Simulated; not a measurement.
# Timings for C2H9OPSi: B2PLYP and B2GP-PLYP

C2H9OPSi has 14 atoms, and is taken here with a charge of −1 and with spin multiplicity 2. A run at the B2GP-PLYP/aug-cc-pVDZ level (204 basis functions) needed 42 s, on 4 threads of an Arm Neoverse V2. Every run below took under a minute.

Neighbour distances include: Si–P 2.25 Å, Si–O 1.66 Å, Si–C 1.87 Å, P–H 1.42 Å. Single point with forces, computed with an electronic-structure code. Settings: aug-cc-pVDZ (204 functions); unrestricted. B2GP-PLYP (13 frozen orbitals) took 42 s on 4 threads of an Arm Neoverse V2. Result: energy −787.23140 hartree.

Another geometry was used too. Neighbour distances include: Si–P 2.15 Å, Si–O 1.63 Å, Si–C 1.80 to 1.96 Å, P–H 1.40 to 1.62 Å. The geometry need not be a minimum. Single point, computed with an electronic-structure code. Settings: 6-31G* (96 functions); unrestricted; density fitting. B2PLYP (13 frozen orbitals) took 6.5 s on 4 threads of an Arm Neoverse V2. Result: energy −787.09688 hartree.

The B2GP-PLYP/aug-cc-pVDZ run was launched with `dft run in.yaml --threads 4 --pin off --events-out ev --progress --plain --max-ram 10444MiB`.

Times are wall-clock times, each measured once on a shared host, where other jobs can slow it. The times of the program are those of a development build of December 2026. Unless noted, its times include a search for a lower state from other starts. Results belong to these settings; their convergence is not shown here.
